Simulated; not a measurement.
# SbOF3 at 7 levels of theory: results, times and hardware

The system is a crystal of composition SbOF3. A run at the HSE06 level (5 atoms, 6×6×6 k mesh) finished in 2.1 min, on 4 threads of an Arm Neoverse V1. Every run below took under five minutes.

Cell: 5 atoms, space group Immm, edges of 4.922 Å, angles of 135.2°, 131.2° and 68.4°, 12.41 Å³ per atom. Single points with forces and stress, computed with an electronic-structure code. Settings: no spin polarisation.

| Method | Basis | k mesh | Gap (eV) | Pressure (GPa) | Largest force (eV/Å) | Wall time | Hardware | Notes |
| --- | --- | --- | --- | --- | --- | --- | --- | --- |
| PBE | PAW, 420 eV | 6×6×6 | 1.89 | 8.8 | 0.488 | 2.2 s | 4 threads, Arm Neoverse N1 |  |
| r²SCAN | PAW, 500 eV | 10×10×10 | 2.54 | 1.1 | 0.036 | 15 s | 4 threads, Arm Neoverse V1 | also bands on a path |
| HF | PAW, 420 eV | 6×6×6 | 13.34 | −7.3 | 1.339 | 2.5 min | 4 threads, Arm Neoverse V1 | also bands on a path |
| HSE06 | PAW, 420 eV | 6×6×6 | 3.75 | 0.9 | 0.313 | 2.1 min | 4 threads, Arm Neoverse V1 | also bands on a path |
| PBE0 | PAW, 420 eV | 6×6×6 | 4.51 | 0.8 | 0.306 | 2.1 min | 4 threads, Arm Neoverse V1 | also bands on a path and fields on a grid |

At the same numerical settings on the same kind of machine, HSE06 took about 0.84 times as long as HF. A ratio under one can come from fewer iterations or a quieter host. No ratio to HF is drawn for PBE0, since the runs differ in settings. The gap is 1.86 eV wider with HSE06 than with PBE.

Starting cell: 5 atoms, space group Immm, edges of 5.197 Å, angles of 137.2°, 133.1° and 65.4°, 13.74 Å³ per atom. Relaxations of cell and atoms, run with an electronic-structure code. Settings: an 8×8×8 k mesh; no spin polarisation. Each one ran with 4 threads of an Arm Neoverse V1.

| Method | Basis | Relaxed volume (Å³/atom) | Gap (eV) | Wall time |
| --- | --- | --- | --- | --- |
| PBE-D4 | PAW, 420 eV | 13.58 | 1.56 | 17 s |
| r²SCAN+rVV10 | PAW, 500 eV | 12.41 | 2.53 | 67 s |

No cost ratio is given, since the runs differ in settings.

The HSE06 run was launched with `dft run input.yaml --threads 4 --pin off --max-ram 5529MiB --backend cpu --events-out ev --progress --plain --runs-dir out`.

Each time is the wall time of a single run on a shared host, where other jobs can slow it. The times of the program are those of a development build of December 2026. Gaps are read on the k mesh, which can miss the band edges. The results hold for the settings shown, and need not be converged.
